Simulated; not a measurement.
# How long does CCSDT(Q) take for GaO2?

GaO2 has 3 atoms, and is taken here with a charge of +1 and with spin multiplicity 1. A run at the CCSDT(Q)/cc-pVDZ level (55 basis functions) finished in 2.1 min, on 1 thread of an Arm Neoverse V1.

Neighbour distances: Ga–O 1.69 Å. Single points, run with an electronic-structure code. Settings: cc-pVDZ (55 functions); unrestricted. Each one ran with 1 thread of an Arm Neoverse V1.

| Method | Energy (hartree) | Correlation energy (hartree) | Wall time | Notes |
| --- | --- | --- | --- | --- |
| PBE | −2074.34542 | – | 21 s |  |
| r²SCAN | −2074.70765 | – | 46 s |  |
| HF | −2072.55073 | – | 4.5 s |  |
| B3LYP | −2074.83393 | – | 13 s |  |
| PBE0 | −2074.37825 | – | 9.5 s |  |
| ωB97M-V | −2074.64899 | – | 49 s |  |
| B2PLYP | −2074.25689 | – | 17 s | 16 frozen orbitals |
| RPA@PBE | −2073.04441 | −0.58849 | 26 s | 16 frozen orbitals |
| BCCD | −2072.89590 | −0.34517 | 21 s | 16 frozen orbitals |
| CCSD(T) | −2072.90578 | −0.35505 | 21 s | 16 frozen orbitals |
| CCSDT(Q) | −2072.90935 | −0.35861 | 2.1 min | 16 frozen orbitals |

No ratio to PBE is drawn for the higher levels, because of searches for a lower state. ⟨S²⟩ of the unrestricted determinant reaches 1.02, against 0.00 for a pure spin state. CCSDT(Q) lies 3.57 millihartree below CCSD(T).

The CCSDT(Q) run was launched with `dft run in.yaml --threads 1 --pin off --events-out ev --progress --plain --max-ram 2393MiB`.

Each time is the wall time of a single run on a host shared with other jobs, which makes it rough. The times of the program are those of a development build of December 2026. Unless noted, its times include a search for a lower state from other starts. Results belong to these settings; their convergence is not shown here.
